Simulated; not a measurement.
How long does r²SCAN take for AgHgAsO4?

The system is a crystal of composition AgHgAsO4. A run at the r²SCAN level (14 atoms, 7×7×7 k mesh) took 4.6 min, on 1 thread of an Intel Xeon Platinum 8259CL (Cascade Lake). Every run below took under five minutes.

Cell: 14 atoms, space group Fdd2, edges of 8.260, 6.349 and 6.920 Å, angles of 76.9°, 48.5° and 54.7°, 15.30 Å³ per atom. Single points with forces, stress, populations and field gradients, run with an electronic-structure code. Settings: a 7×7×7 k mesh; no spin polarisation. Each one ran with 1 thread of an Intel Xeon Platinum 8259CL (Cascade Lake).

Method  Basis        Gap (eV)  Pressure (GPa)  Largest force (eV/Å)  Wall time
PBE     PAW, 420 eV  none      −1.4            0.248                 2.4 min
r²SCAN  PAW, 500 eV  0.06      −6.7            0.901                 4.6 min

No cost ratio is given, since the runs differ in settings.

The r²SCAN run was launched with:
    dft run input.yaml --threads 1 --pin off --max-ram 2560MiB --backend cpu --events-out ev --progress --plain --runs-dir out

Times are wall-clock times, each measured once on a shared host, where other jobs can slow it. The program was a development build of December 2026, and later builds may differ in speed. Gaps are read on the k mesh, which can miss the band edges. Results belong to these settings; their convergence is not shown here.
